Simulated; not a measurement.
# Timings for MgAu5: PBE and r²SCAN

The system is a crystal of composition MgAu5. A relaxation of cell and atoms at the r²SCAN level (6 atoms, 12×12×8 k mesh) needed 3.9 min, on 1 thread of an Arm Neoverse V2. Every run below took under five minutes.

Starting cell: 6 atoms, space group P6/mmm, edges of 5.409, 5.409 and 4.722 Å, angles of 90°, 90° and 120°, 19.94 Å³ per atom. Relaxation of cell and atoms, computed with an electronic-structure code. Further output: fields on a grid. Settings: plane waves to 500 eV with PAW; a 12×12×8 k mesh; no spin polarisation. r²SCAN took 3.9 min on 1 thread of an Arm Neoverse V2. Result: relaxed volume 19.93 Å³/atom, no gap.

Starting cell: 6 atoms, space group P6/mmm, edges of 5.450, 5.450 and 4.791 Å, angles of 90°, 90° and 120°, 20.54 Å³ per atom. Relaxation of cell and atoms, run with an electronic-structure code. Settings: plane waves to 420 eV with PAW; a 12×12×8 k mesh; no spin polarisation. PBE took 3.1 min on 1 thread of an Arm Neoverse V1. Result: relaxed volume 20.50 Å³/atom, no gap.

The r²SCAN run was launched with `dft run input.yaml --threads 1 --pin off --max-ram 2560MiB --backend cpu --events-out ev --progress --plain --runs-dir out`.

Times are wall-clock times, each measured once on a shared host, where other jobs can slow it. The times of the program are those of a development build of December 2026. The results hold for the settings shown, and need not be converged.
